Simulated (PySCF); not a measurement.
# How long does CCSD(T) take for CH6F4Si2?

CH6F4Si2 has 13 atoms, and is taken here as neutral and with spin multiplicity 1. A run at the CCSD(T)/def2-SVP level (136 basis functions) took 1.9 min in PySCF, on 2 threads of an Intel Xeon Platinum 8488C (Sapphire Rapids). Every run below took under five minutes.

Neighbour distances: Si–F 1.58 to 1.89 Å, Si–C 1.92 to 2.00 Å, Si–H 1.48 Å, C–H 1.09 to 1.34 Å. The geometry comes from a search for a transition state. Single points, run with PySCF 2.14.0. Settings: density fitting. Each run used 2 threads of an Intel Xeon Platinum 8488C (Sapphire Rapids).

| Method | Basis | Energy (hartree) | Correlation energy (hartree) | HOMO–LUMO gap (eV) | Dipole (D) | Wall time | Notes |
| --- | --- | --- | --- | --- | --- | --- | --- |
| PBE-D4 | def2-TZVPP (323 functions) | −1019.73729 | – | 7.13 | 4.41 | 26 s |  |
| SVWN5 | def2-TZVPP (323 functions) | −1015.25616 | – | 7.04 | 4.55 | 20 s |  |
| r²SCAN-D4 | def2-TZVPP (323 functions) | −1020.23799 | – | 7.90 | 4.50 | 46 s |  |
| B3LYP-D4 | def2-TZVPP (323 functions) | −1020.52691 | – | 9.01 | 4.62 | 21 s |  |
| PBE0-D4 | def2-TZVPP (323 functions) | −1019.79939 | – | 9.44 | 4.64 | 21 s |  |
| ωB97M-V | def2-TZVPP (323 functions) | −1020.30580 | – | 13.32 | 4.60 | 1.7 min |  |
| PBE-QIDH | def2-TZVPP (323 functions) | −1019.57839 | – | – | – | 21 s | 15 frozen orbitals |
| MP2 | def2-TZVPP (323 functions) | −1018.81822 | −1.46025 | – | – | 6.0 s | 15 frozen orbitals |
| CCSD(T) | def2-SVP (136 functions) | −1017.75174 | −1.17868 | – | – | 1.9 min | 15 frozen orbitals |

On like hardware and at like settings, ωB97M-V/def2-TZVPP took about 4.0 times as long as PBE-D4/def2-TZVPP, PBE-QIDH/def2-TZVPP about 0.82 times and MP2/def2-TZVPP about 0.24 times. A ratio under one can come from fewer iterations or a quieter host. No ratio to PBE-D4/def2-TZVPP is drawn for CCSD(T)/def2-SVP, since the runs differ in settings.

The CCSD(T)/def2-SVP run was launched with `python input.py`.

Times are wall-clock times, each measured once on a host shared with other jobs, which makes it rough. The results hold for the settings shown, and need not be converged.
